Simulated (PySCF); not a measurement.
# How long does B3LYP take for C4H5NOS?

C4H5NOS (SMILES Cc1ncc(O)s1) has 12 atoms, and is taken here as neutral and with spin multiplicity 1. A run at the B3LYP/def2-SVP level (127 basis functions) needed 5.9 s in PySCF, on 1 thread of an Arm Neoverse V1.

Neighbour distances include: C–S 1.73 to 1.77 Å, C–O 1.35 Å, C–N 1.28 to 1.36 Å, C–C 1.36 to 1.48 Å. NMR calculation, computed with PySCF 2.14.0 (with in-house routines). Settings: pcSseg-1 (151 functions); density fitting; continuum solvent, acetone. WP04 took 15 s on 1 thread of an Arm Neoverse V1. Result: mean C shielding 53.2 ppm, mean H shielding 27.91 ppm, HOMO–LUMO gap 5.00 eV.

The geometry is the same as above. Single point, computed with PySCF 2.14.0 (with in-house routines). Settings: def2-SVP (127 functions); density fitting; continuum solvent, acetone. B3LYP took 5.9 s on 1 thread of an Arm Neoverse V1. Result: energy −683.27305 hartree, HOMO–LUMO gap 5.67 eV, dipole 1.18 D.

Times are wall-clock times, each measured once on a host shared with other jobs, which makes it rough. Results belong to these settings; their convergence is not shown here.
